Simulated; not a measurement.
# What r²SCAN and CCSD(T) cost for C3H11Si2

C3H11Si2 (SMILES C[Si+](C)C[SiH3]) has 16 atoms, and is taken here with a charge of +1 and with spin multiplicity 1. A run at the CCSD(T)/def2-SVP level (133 basis functions) took 17 s, on 2 threads of an Arm Neoverse V2. Every run below took under a minute.

Neighbour distances: Si–C 1.81 to 1.94 Å, Si–H 1.48 to 1.49 Å, C–H 1.10 to 1.11 Å. Single points, computed with an electronic-structure code. Hardware for each run: 2 threads of an Arm Neoverse V2.

| Method | Basis | Energy (hartree) | Correlation energy (hartree) | Wall time | Notes |
| --- | --- | --- | --- | --- | --- |
| MP2 | def2-TZVPP (331 functions) | −698.47632 | −0.75631 | 9.0 s | 13 frozen orbitals |
| CCSD(T) | def2-SVP (133 functions) | −698.09166 | −0.71146 | 17 s | 13 frozen orbitals |

No ratio is drawn from the two times, since the runs differ in settings.

Another geometry was used too. Neighbour distances: Si–C 1.86 to 1.97 Å, Si–H 1.45 to 1.46 Å, C–H 1.09 Å. Single point, computed with an electronic-structure code. Settings: def2-SVP (133 functions); no search from other starts. r²SCAN-D4 took 2.4 s on 2 threads of an Arm Neoverse V2. Result: energy −699.26794 hartree.

The CCSD(T)/def2-SVP run was launched with `dft run input.yaml --threads 2 --pin off --max-ram 4350MiB --events-out events.jsonl --progress --plain --runs-dir runs`.

Times are wall-clock times, each measured once on a shared host, where other jobs can slow it. The times of the program are those of a development build of December 2026. Unless noted, its times include a search for a lower state from other starts. The results hold for the settings shown, and need not be converged.
